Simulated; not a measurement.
# C2H2FN: results and run times by method

C2H2FN (SMILES FC1=CN1) has 6 atoms, and is taken here as neutral and with spin multiplicity 1. A run at the CCSD(T)/def2-TZVPP level (152 basis functions) took 17 s, on 2 threads of an Arm Neoverse V2.

Neighbour distances include: C–F 1.29 Å, C–N 1.41 to 1.61 Å, C–C 1.27 Å, N–H 1.02 Å. Single points, computed with an electronic-structure code. Each one ran with 2 threads of an Arm Neoverse V2.

| Method | Basis | Energy (hartree) | Correlation energy (hartree) | HOMO–LUMO gap (eV) | Dipole (D) | Wall time | Notes |
| --- | --- | --- | --- | --- | --- | --- | --- |
| BLYP-D4 | def2-TZVPP (152 functions) | −231.91783 | – | 4.19 | – | 1.0 s |  |
| revPBE-D4 | def2-TZVPP (152 functions) | −231.90450 | – | 4.25 | – | 1.0 s |  |
| B97M-V | def2-TZVPP (152 functions) | −231.91099 | – | 4.87 | – | 4.2 s |  |
| r²SCAN-D4 | def2-TZVPP (152 functions) | −231.83775 | – | 4.70 | 1.58 | 2.2 s | also forces |
| CAM-B3LYP-D4 | def2-TZVPP (152 functions) | −231.86602 | – | 9.12 | – | 1.3 s |  |
| HSE06-D4 | def2-TZVPP (152 functions) | −231.69587 | – | 5.80 | – | 1.3 s |  |
| PBE0-D4 | def2-TZVPP (152 functions) | −231.70684 | – | 6.59 | – | 1.1 s |  |
| PBE-QIDH | def2-TZVPP (152 functions) | −231.66442 | – | – | – | 2.1 s | 4 frozen orbitals |
| MP2 | def2-QZVPP (288 functions) | −231.55258 | −0.82291 | – | – | 6.5 s | 4 frozen orbitals |
| RPA@PBE | def2-TZVPP (152 functions) | −231.85019 | −1.17402 | – | – | 2.0 s | 4 frozen orbitals |
| CCSD(T) | def2-TZVPP (152 functions) | −231.52804 | −0.80864 | – | – | 17 s | 4 frozen orbitals |

With matching settings and hardware, PBE-QIDH/def2-TZVPP took about 2.1 times as long as BLYP-D4/def2-TZVPP, RPA@PBE/def2-TZVPP about 2.0 times and CCSD(T)/def2-TZVPP about 17 times. No ratio to BLYP-D4/def2-TZVPP is drawn for r²SCAN-D4/def2-TZVPP or MP2/def2-QZVPP, since the runs differ in settings.

The CCSD(T)/def2-TZVPP run was launched with `dft run in.yaml --threads 2 --pin off --events-out ev --progress --plain --max-ram 4352MiB`.

Times are wall-clock times, each measured once on a host shared with other jobs, which makes it rough. The program was a development build of December 2026, and later builds may differ in speed. Unless noted, its times include a search for a lower state from other starts. Results belong to these settings; their convergence is not shown here.
